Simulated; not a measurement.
# What r²SCAN and CCSD(T) cost for C5H2BrClO2

C5H2BrClO2 (SMILES O=C(Br)c1cc(Cl)co1) has 11 atoms, and is taken here as neutral and with spin multiplicity 1. A run at the CCSD(T)/def2-SVP level (158 basis functions) needed 81 s, on 4 threads of an Arm Neoverse V1. Every run below took under five minutes.

Neighbour distances include: C–Br 2.00 Å, C–Cl 1.72 Å, C–O 1.20 to 1.37 Å, C–C 1.39 to 1.46 Å. Single points, run with an electronic-structure code. Hardware for each run: 4 threads of an Arm Neoverse V1.

| Method | Basis | Energy (hartree) | Correlation energy (hartree) | Wall time | Notes |
| --- | --- | --- | --- | --- | --- |
| MP2 | def2-TZVPP (335 functions) | −3373.94695 | −1.70483 | 16 s | 21 frozen orbitals |
| CCSD(T) | def2-SVP (158 functions) | −3372.82634 | −1.45500 | 81 s | 21 frozen orbitals |

No ratio is drawn from the two times, since the runs differ in settings.

Another geometry was used too. Neighbour distances include: C–Br 1.97 Å, C–Cl 1.70 Å, C–O 1.18 to 1.36 Å, C–C 1.38 to 1.44 Å. Single point, computed with an electronic-structure code. Settings: def2-SVP (158 functions); no search from other starts. r²SCAN-D4 took 2.5 s on 4 threads of an Arm Neoverse V1. Result: energy −3375.59504 hartree.

The CCSD(T)/def2-SVP run was launched with `dft run input.yaml --threads 4 --pin off --max-ram 7830MiB --events-out events.jsonl --progress --plain --runs-dir runs`.

Each time is the wall time of a single run on a host shared with other jobs, which makes it rough. The times of the program are those of a development build of December 2026. Unless noted, its times include a search for a lower state from other starts. Results belong to these settings; their convergence is not shown here.
